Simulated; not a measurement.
Timings for C3B: HF and r²SCAN

C3B (SMILES [C]#C[B-]#[C+]) has 4 atoms, and is taken here as neutral and with spin multiplicity 2. A run at the r²SCAN-D4/def2-SVP level (56 basis functions) finished in 4.2 s, on 1 thread of an Intel Xeon at 2.5 GHz (Skylake/Cascade Lake). Every run below took under ten seconds.

Neighbour distances: C–C 1.23 Å, B–C 1.38 to 1.45 Å. Single points, run with an electronic-structure code. Settings: unrestricted. Each run used 1 thread of an Intel Xeon at 2.5 GHz (Skylake/Cascade Lake).

Method     Basis                    Energy (hartree)  Wall time  Notes
r²SCAN-D4  def2-SVP (56 functions)  −138.58024        4.2 s      no search from other starts
HF         STO-3G (20 functions)    −136.22187        2.4 s

No cost ratio is given, since the runs differ in settings. ⟨S²⟩ of the unrestricted determinant reaches 3.12, against 0.75 for a pure spin state. A busy host probably lengthened the run of HF/STO-3G.

The r²SCAN-D4/def2-SVP run was launched with:
    dft run input.yaml --threads 1 --pin off --max-ram 2610MiB --events-out events.jsonl --progress --plain --runs-dir runs

Each time is the wall time of a single run on a host shared with other jobs, which makes it rough. The times of the program are those of a development build of December 2026. Unless noted, its times include a search for a lower state from other starts. The results hold for the settings shown, and need not be converged.
